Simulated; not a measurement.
# How long does CCSDT(Q) take for MoF2?

MoF2 has 3 atoms, and is taken here as neutral and with spin multiplicity 5, which need not be its ground state. A run at the CCSDT(Q)/def2-SVP level (59 basis functions) needed 24 s, on one NVIDIA H100 GPU and 2 threads of an AMD EPYC 7R13 (Zen 3). Every run below took under a minute.

Neighbour distances: Mo–F 1.89 Å. Single points, run with an electronic-structure code. Settings: def2-SVP (59 functions); unrestricted; core potential.

| Method | Energy (hartree) | Correlation energy (hartree) | Wall time | Hardware | Notes |
| --- | --- | --- | --- | --- | --- |
| PBE | −267.57964 | – | 7.0 s | 1 thread, AMD EPYC 7R13 (Zen 3) |  |
| r²SCAN | −267.70058 | – | 9.0 s | 1 thread, AMD EPYC 7R13 (Zen 3) | also forces |
| HF | −266.33073 | – | 1.4 s | 1 thread, AMD EPYC 7R13 (Zen 3) |  |
| B3LYP | −267.76178 | – | 2.2 s | 1 thread, AMD EPYC 7R13 (Zen 3) |  |
| PBE0 | −267.54137 | – | 2.4 s | 1 thread, AMD EPYC 7R13 (Zen 3) | also forces |
| ωB97M-V | −267.59539 | – | 11 s | 1 thread, AMD EPYC 7R13 (Zen 3) | also forces |
| B2PLYP | −267.40726 | – | 3.8 s | 1 thread, AMD EPYC 7R13 (Zen 3) | 6 frozen orbitals |
| RPA@PBE | −266.99850 | −0.73251 | 9.5 s | 1 thread, AMD EPYC 7R13 (Zen 3) | 6 frozen orbitals |
| CCSD(T) | −266.81053 | −0.47980 | 19 s | 1 thread, AMD EPYC 7R13 (Zen 3) | 6 frozen orbitals; also forces |
| CCSDT(Q) | −266.81284 | −0.48210 | 24 s | 1 × NVIDIA H100 + 2 threads, AMD EPYC 7R13 (Zen 3) | 6 frozen orbitals |

No ratio to PBE is drawn for the higher levels, because of different hardware or settings or searches for a lower state. CCSDT(Q) lies 2.31 millihartree below CCSD(T).

The CCSDT(Q) run was launched with `dft run in.yaml --threads 2 --pin off --events-out ev --progress --plain --max-ram 15360MiB --backend cuda --devices 0, --max-vram 18GiB`.

Each time is the wall time of a single run on a shared host, where other jobs can slow it. Other jobs may have used the GPU too. The program was a development build of December 2026, and later builds may differ in speed. Unless noted, its times include a search for a lower state from other starts. Results belong to these settings; their convergence is not shown here.
